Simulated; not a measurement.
# CBClGe at 3 levels of theory: results, times and hardware

CBClGe (SMILES ClB=[C]=[Ge]) has 4 atoms, and is taken here as neutral and with spin multiplicity 3, which need not be its ground state. A run at the PBE0/def2-TZVPD level (174 basis functions) finished in 2.0 min, on 1 thread of an AMD EPYC (Zen 3).

Neighbour distances: Ge–C 1.91 Å, B–Cl 1.66 Å, B–C 1.38 Å. Single points, computed with an electronic-structure code. Settings: unrestricted. Each one ran with 1 thread of an AMD EPYC (Zen 3).

| Method | Basis | Energy (hartree) | Wall time | Notes |
| --- | --- | --- | --- | --- |
| r²SCAN-D4 | def2-SVP (78 functions) | −2599.51710 | 35 s | no search from other starts |
| HF | STO-3G (37 functions) | −2567.95311 | 8.7 s |  |

No ratio is drawn from the two times, since the runs differ in settings.

Another geometry was used too. Neighbour distances: Ge–C 1.76 Å, B–Cl 1.69 Å, B–C 1.37 Å. Single point, computed with an electronic-structure code. Settings: def2-TZVPD (174 functions); unrestricted. PBE0 took 2.0 min on 1 thread of an AMD EPYC (Zen 3). Result: energy −2599.56988 hartree.

The PBE0/def2-TZVPD run was launched with `dft run input.yaml --threads 1 --pin off --max-ram 2610MiB --events-out events.jsonl --progress --plain --runs-dir runs`.

Times are wall-clock times, each measured once on a host shared with other jobs, which makes it rough. The times of the program are those of a development build of December 2026. Unless noted, its times include a search for a lower state from other starts. The results hold for the settings shown, and need not be converged.
